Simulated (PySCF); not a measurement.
# C3H3N3O3 at 2 levels of theory: results, times and hardware

C3H3N3O3 (SMILES O=c1[nH]c(=O)[nH]c(=O)[nH]1) has 12 atoms, and is taken here as neutral and with spin multiplicity 1. An NMR calculation at the PBE0/pcSseg-2 level (366 basis functions) finished in 98 s in PySCF, on 1 thread of an Arm Neoverse V1. Every run below took under five minutes.

Neighbour distances: C–O 1.20 Å, C–N 1.38 Å, N–H 1.01 Å. TDDFT calculation with polarisability, run with PySCF 2.14.0 (with in-house routines). Settings: def2-SVPD (213 functions); density fitting; continuum solvent, chloroform. B3LYP (6 singlets) took 30 s on 1 thread of an Arm Neoverse V1. Result: lowest singlet excitation 5.96 eV, HOMO–LUMO gap 7.38 eV.

The geometry is the same as above. NMR calculation, run with PySCF 2.14.0 (with in-house routines). Settings: pcSseg-2 (366 functions); density fitting. PBE0 took 98 s on 1 thread of an Arm Neoverse V1. Result: mean C shielding 31.6 ppm, mean H shielding 24.73 ppm, HOMO–LUMO gap 7.86 eV.

Times are wall-clock times, each measured once on a shared host, where other jobs can slow it. Results belong to these settings; their convergence is not shown here.
